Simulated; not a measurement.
# The cost of calculations on AlGeH

AlGeH has 3 atoms, and is taken here with a charge of +1 and with spin multiplicity 4, which need not be its ground state. A run at the CCSDT(Q)/cc-pVTZ level (91 basis functions) took 14 s, on one NVIDIA H100 GPU and 2 threads of an AMD EPYC 7R13 (Zen 3). Every run below took under a minute.

Neighbour distances: Al–Ge 2.45 Å, Ge–H 1.69 Å. Single points, run with an electronic-structure code. Settings: cc-pVTZ (91 functions); unrestricted.

| Method | Energy (hartree) | Correlation energy (hartree) | Wall time | Hardware | Notes |
| --- | --- | --- | --- | --- | --- |
| PBE | −2319.23050 | – | 3.0 s | 1 thread, AMD EPYC 7R13 (Zen 3) |  |
| r²SCAN | −2319.64462 | – | 8.0 s | 1 thread, AMD EPYC 7R13 (Zen 3) |  |
| HF | −2317.56711 | – | 4.7 s | 1 thread, AMD EPYC 7R13 (Zen 3) |  |
| B3LYP | −2319.74214 | – | 3.5 s | 1 thread, AMD EPYC 7R13 (Zen 3) |  |
| PBE0 | −2319.30271 | – | 3.3 s | 1 thread, AMD EPYC 7R13 (Zen 3) |  |
| ωB97M-V | −2319.53745 | – | 16 s | 1 thread, AMD EPYC 7R13 (Zen 3) |  |
| B2PLYP | −2319.14466 | – | 5.0 s | 1 thread, AMD EPYC 7R13 (Zen 3) | 19 frozen orbitals |
| RPA@PBE | −2317.78948 | −0.25790 | 5.5 s | 1 thread, AMD EPYC 7R13 (Zen 3) | 19 frozen orbitals |
| CCSD(T) | −2317.70345 | −0.13634 | 17 s | 1 thread, AMD EPYC 7R13 (Zen 3) | 19 frozen orbitals |
| CCSDT(Q) | −2317.70555 | −0.13844 | 14 s | 1 × NVIDIA H100 + 2 threads, AMD EPYC 7R13 (Zen 3) | 19 frozen orbitals |

No ratio to PBE is drawn for the higher levels, because of different hardware or searches for a lower state. CCSDT(Q) lies 2.10 millihartree below CCSD(T). The T1 diagnostic reaches 0.062, so coupled cluster is less dependable here than usual.

The CCSDT(Q) run was launched with `dft run in.yaml --threads 2 --pin off --events-out ev --progress --plain --max-ram 16896MiB --backend cuda --devices 0, --max-vram 18GiB`.

Each time is the wall time of a single run on a host shared with other jobs, which makes it rough. Other jobs may have used the GPU too. The program was a development build of December 2026, and later builds may differ in speed. Unless noted, its times include a search for a lower state from other starts. The results hold for the settings shown, and need not be converged.
